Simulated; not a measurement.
The cost of calculations on HfNH4OCl3

HfNH4OCl3 has 10 atoms, and is taken here as neutral and with spin multiplicity 1. A geometry optimisation at the PBE0/def2-SVP level (134 basis functions) finished in 71 s, on 4 threads of an Arm Neoverse V2. Every run below took under five minutes.

Neighbour distances at the start include: Hf–Cl 2.36 to 2.37 Å, Hf–O 2.02 Å, Hf–N 2.00 Å, Cl–H 1.33 Å. No bond of normal length joins HfNH3OCl2 and HCl, which come within 2.20 Å. Geometry optimisation, run with an electronic-structure code. Settings: def2-SVP (134 functions); core potential. PBE0 took 71 s on 4 threads of an Arm Neoverse V2. Result: energy −1560.14004 hartree, dipole 1.26 D.

Neighbour distances at the start include: Hf–Cl 2.39 Å, Hf–O 1.90 Å, Hf–N 2.15 Å, Cl–H 1.33 Å. No bond of normal length joins HfNH3OCl2 and HCl, which come within 2.26 Å. Geometry optimisation, computed with an electronic-structure code. Settings: def2-SVP (134 functions); core potential. HF took 15 s on 2 threads of an AMD EPYC 9R45 (Zen 5). Result: energy −1557.37378 hartree, dipole 2.97 D.

The PBE0 run was launched with:
    dft run input.yaml --threads 4 --pin off --max-ram 5120MiB --backend cpu --events-out ev --progress --plain --runs-dir out

Each time is the wall time of a single run on a shared host, where other jobs can slow it. The program was a development build of December 2026, and later builds may differ in speed. Unless noted, its times include a search for a lower state from other starts. Results belong to these settings; their convergence is not shown here.
